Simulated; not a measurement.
# How long does CCSD(T) take for C4H6O?

C4H6O (SMILES CC1=COC1) has 11 atoms, and is taken here as neutral and with spin multiplicity 1. A run at the CCSD(T)/def2-TZVPP level (239 basis functions) finished in 3.1 min, on 4 threads of an Arm Neoverse N1.

Neighbour distances: C–O 1.38 to 1.46 Å, C–C 1.33 to 1.51 Å, C–H 1.08 to 1.09 Å. Single points, computed with an electronic-structure code. Each run used 4 threads of an Arm Neoverse N1.

| Method | Basis | Energy (hartree) | Correlation energy (hartree) | HOMO–LUMO gap (eV) | Dipole (D) | Wall time | Notes |
| --- | --- | --- | --- | --- | --- | --- | --- |
| PBE-D4 | def2-TZVPP (239 functions) | −230.99855 | – | 4.75 | 1.58 | 3.5 s | also forces |
| r²SCAN-D4 | def2-TZVPP (239 functions) | −231.14531 | – | 5.19 | 1.67 | 7.0 s | also forces |
| B3LYP-D4 | def2-TZVPP (239 functions) | −231.29368 | – | 6.49 | 1.74 | 6.5 s | also forces |
| PBE0-D4 | def2-TZVPP (239 functions) | −231.01373 | – | 6.97 | – | 3.7 s |  |
| ωB97X-V | def2-TZVPP (239 functions) | −231.20763 | – | 11.51 | – | 10 s |  |
| B2PLYP | def2-TZVPP (239 functions) | −231.08311 | – | – | – | 7.5 s | 5 frozen orbitals |
| MP2 | def2-QZVPP (465 functions) | −230.80118 | −0.95132 | – | – | 30 s | 5 frozen orbitals |
| CCSD(T) | def2-TZVPP (239 functions) | −230.80183 | −0.96238 | – | – | 3.1 min | 5 frozen orbitals |

On like hardware and at like settings, r²SCAN-D4/def2-TZVPP took about 2.0 times as long as PBE-D4/def2-TZVPP, and B3LYP-D4/def2-TZVPP about 1.9 times. No ratio to PBE-D4/def2-TZVPP is drawn for the other higher levels, since the runs differ in settings.

The CCSD(T)/def2-TZVPP run was launched with `dft run in.yaml --threads 4 --pin off --events-out ev --progress --plain --max-ram 10444MiB`.

Times are wall-clock times, each measured once on a shared host, where other jobs can slow it. The times of the program are those of a development build of December 2026. Unless noted, its times include a search for a lower state from other starts. The results hold for the settings shown, and need not be converged.
